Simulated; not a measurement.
# Timings for CH3CuO2: HF and r²SCAN

CH3CuO2 has 7 atoms, and is taken here as neutral and with spin multiplicity 1. A run at the r²SCAN-D4/def2-SVP level (88 basis functions) needed 2.7 s, on 2 threads of an Arm Neoverse N1. Every run below took under ten seconds.

Neighbour distances: Cu–C 1.85 Å, C–O 1.17 to 1.29 Å, Cu–H 1.55 Å, O–H 0.98 Å. Single points, run with an electronic-structure code. Each one ran with 2 threads of an Arm Neoverse N1.

| Method | Basis | Energy (hartree) | Wall time | Notes |
| --- | --- | --- | --- | --- |
| r²SCAN-D4 | def2-SVP (88 functions) | −1830.31596 | 2.7 s | no search from other starts |
| HF | STO-3G (36 functions) | −1807.04854 | 2.6 s |  |

No cost ratio is given, since the runs differ in settings.

The r²SCAN-D4/def2-SVP run was launched with `dft run input.yaml --threads 2 --pin off --max-ram 4350MiB --events-out events.jsonl --progress --plain --runs-dir runs`.

Times are wall-clock times, each measured once on a shared host, where other jobs can slow it. The program was a development build of December 2026, and later builds may differ in speed. Unless noted, its times include a search for a lower state from other starts. Results belong to these settings; their convergence is not shown here.
